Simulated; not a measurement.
# Si7 at 10 levels of theory: results, times and hardware

Si7 has 7 atoms, and is taken here with a charge of −1 and with spin multiplicity 2. A run at the CCSD(T)/def2-SVPD level (168 basis functions) took 78 s, on 4 threads of an Arm Neoverse V2, building on an earlier run.

Neighbour distances: Si–Si 2.26 to 2.61 Å. Single points, computed with an electronic-structure code. Settings: unrestricted; no search from other starts. Hardware for each run: 4 threads of an Arm Neoverse V2.

| Method | Basis | Energy (hartree) | Correlation energy (hartree) | Wall time | Notes |
| --- | --- | --- | --- | --- | --- |
| PBE-D4 | def2-TZVPD (301 functions) | −2025.53430 | – | 12 s | started from an earlier run |
| B97M-V | def2-TZVPD (301 functions) | −2026.00648 | – | 41 s | started from an earlier run |
| r²SCAN-D4 | def2-TZVPD (301 functions) | −2026.33555 | – | 30 s | started from an earlier run |
| HF | 6-31G (91 functions) | −2022.10122 | – | 2.3 s |  |
| B3LYP-D4 | 6-31G (91 functions) | −2026.31174 | – | 3.2 s |  |
| PBE0-D4 | def2-TZVPD (301 functions) | −2025.68290 | – | 24 s | started from an earlier run; also forces |
| ωB97M-V | aug-cc-pVDZ (189 functions) | −2026.32013 | – | 22 s | also forces |
| MP2 | def2-TZVPD (301 functions) | −2023.23951 | −0.78324 | 21 s | 35 frozen orbitals; started from an earlier run |
| RPA@PBE | def2-TZVPD (301 functions) | −2023.69708 | −1.33999 | 17 s | 35 frozen orbitals; started from an earlier run |
| CCSD(T) | def2-SVPD (168 functions) | −2022.54437 | −0.77597 | 78 s | 35 frozen orbitals; started from an earlier run |

With matching settings and hardware, B3LYP-D4/6-31G took about 1.4 times as long as HF/6-31G. No ratio to HF/6-31G is drawn for the other higher levels, since the runs differ in settings. ⟨S²⟩ of the unrestricted determinant reaches 1.43, against 0.75 for a pure spin state. The T1 diagnostic reaches 0.064, so coupled cluster is less dependable here than usual.

The CCSD(T)/def2-SVPD run was launched with `dft run in.yaml --threads 4 --pin off --events-out ev --progress --plain --max-ram 4787MiB`.

Each time is the wall time of a single run on a shared host, where other jobs can slow it. The times of the program are those of a development build of December 2026. Results belong to these settings; their convergence is not shown here.
